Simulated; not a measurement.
# C3H7BeBr at 2 levels of theory: results, times and hardware

C3H7BeBr has 12 atoms, and is taken here as neutral and with spin multiplicity 1. A run at the r²SCAN-D4/def2-SVP level (118 basis functions) needed 2.6 s, on 2 threads of an Arm Neoverse V2. Every run below took under ten seconds.

Neighbour distances include: C–Br 1.98 Å, Be–Br 2.23 Å, C–C 1.51 to 1.54 Å, Be–C 1.75 Å. Single points, run with an electronic-structure code. Each run used 2 threads of an Arm Neoverse V2.
- r²SCAN-D4 (def2-SVP, 118 functions; no search from other starts): 2.6 s; energy −2706.89490 hartree
- HF (STO-3G, 45 functions): 0.20 s; energy −2675.40797 hartree

No ratio is drawn from the two times, since the runs differ in settings.

The r²SCAN-D4/def2-SVP run was launched with `dft run input.yaml --threads 2 --pin off --max-ram 4350MiB --events-out events.jsonl --progress --plain --runs-dir runs`.

Each time is the wall time of a single run on a shared host, where other jobs can slow it. The times of the program are those of a development build of December 2026. Unless noted, its times include a search for a lower state from other starts. Results belong to these settings; their convergence is not shown here.
